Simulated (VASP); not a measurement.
# TlAl: results and run times by method

The system is a crystal of composition TlAl. A run at the r²SCAN level (4 atoms, 9×9×9 k mesh) took 5.0 min in VASP, with 1 MPI rank on an Intel Xeon.

Starting cell: 2 atoms, space group R-3m, edges of 5.551 Å, angles of 33.4°, 23.12 Å³ per atom. Relaxation of cell and atoms, run with VASP 6.6.1. Settings: plane waves to 600 eV with PAW (Al, Tl_d); a 15×15×15 k mesh; no spin polarisation. PBEsol took 28 min with 1 MPI rank on an Intel Xeon Platinum 8259CL (Cascade Lake). Result: relaxed volume 23.04 Å³/atom, no gap.

Another cell: 4 atoms, space group R-3m, edges of 3.284, 3.284 and 10.071 Å, angles of 80.6°, 99.4° and 120°, 23.10 Å³ per atom. Single point with forces and stress, run with VASP 6.6.1. Settings: plane waves to 520 eV with PAW (Al, Tl_d); a 9×9×9 k mesh; no spin polarisation. r²SCAN took 5.0 min with 1 MPI rank on an Intel Xeon. Result: no gap, pressure 1.1 GPa, largest force 1.039 eV/Å.

The forces show that the atoms are well away from equilibrium. The time of r²SCAN includes a first step with PBE, which took 56 s.

Each step of the r²SCAN run was launched with `mpirun -np 1 vasp_std > vasp.out`.

Times are wall-clock times, each measured once on a host shared with other jobs, which makes it rough. Results belong to these settings; their convergence is not shown here.
